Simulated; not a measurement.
# C3H6FIn at 2 levels of theory: results, times and hardware

C3H6FIn (SMILES C[CH][CH2][In][F]) has 11 atoms, and is taken here as neutral and with spin multiplicity 3, which need not be its ground state. A run at the r²SCAN-D4/def2-SVP level (112 basis functions) took 10 s, on 2 threads of an AMD EPYC (Zen 3).

Neighbour distances: In–F 2.06 Å, In–C 2.62 Å, C–C 1.44 to 1.49 Å, C–H 1.08 to 1.10 Å. Single points, run with an electronic-structure code. Settings: unrestricted. Each one ran with 2 threads of an AMD EPYC (Zen 3).

| Method | Basis | Energy (hartree) | Wall time | Notes |
| --- | --- | --- | --- | --- |
| r²SCAN-D4 | def2-SVP (112 functions) | −407.63557 | 10 s | no search from other starts; core potential |
| HF | STO-3G (53 functions) | −5896.49480 | 11 s |  |

No ratio is drawn from the two times, since the runs differ in settings.

The r²SCAN-D4/def2-SVP run was launched with `dft run input.yaml --threads 2 --pin off --max-ram 4350MiB --events-out events.jsonl --progress --plain --runs-dir runs`.

Times are wall-clock times, each measured once on a shared host, where other jobs can slow it. The times of the program are those of a development build of December 2026. Unless noted, its times include a search for a lower state from other starts. Results belong to these settings; their convergence is not shown here.
